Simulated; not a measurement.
# What HF and r²SCAN cost for CaSiPH5

CaSiPH5 has 8 atoms, and is taken here as neutral and with spin multiplicity 1. A run at the r²SCAN-D4/def2-SVP level (85 basis functions) finished in 8.4 s, on 1 thread of an AMD EPYC (Zen 3). Every run below took under ten seconds.

Neighbour distances include: Ca–P 2.92 Å, Ca–Si 3.58 Å, Si–P 2.27 Å, Ca–H 1.93 Å. Single points, computed with an electronic-structure code. Each run used 1 thread of an AMD EPYC (Zen 3).

| Method | Basis | Energy (hartree) | Wall time | Notes |
| --- | --- | --- | --- | --- |
| r²SCAN-D4 | def2-SVP (85 functions) | −1310.95486 | 8.4 s | no search from other starts |
| HF | STO-3G (36 functions) | −1295.22237 | 0.94 s |  |

No ratio is drawn from the two times, since the runs differ in settings.

The r²SCAN-D4/def2-SVP run was launched with `dft run input.yaml --threads 1 --pin off --max-ram 2610MiB --events-out events.jsonl --progress --plain --runs-dir runs`.

Each time is the wall time of a single run on a shared host, where other jobs can slow it. The times of the program are those of a development build of December 2026. Unless noted, its times include a search for a lower state from other starts. The results hold for the settings shown, and need not be converged.
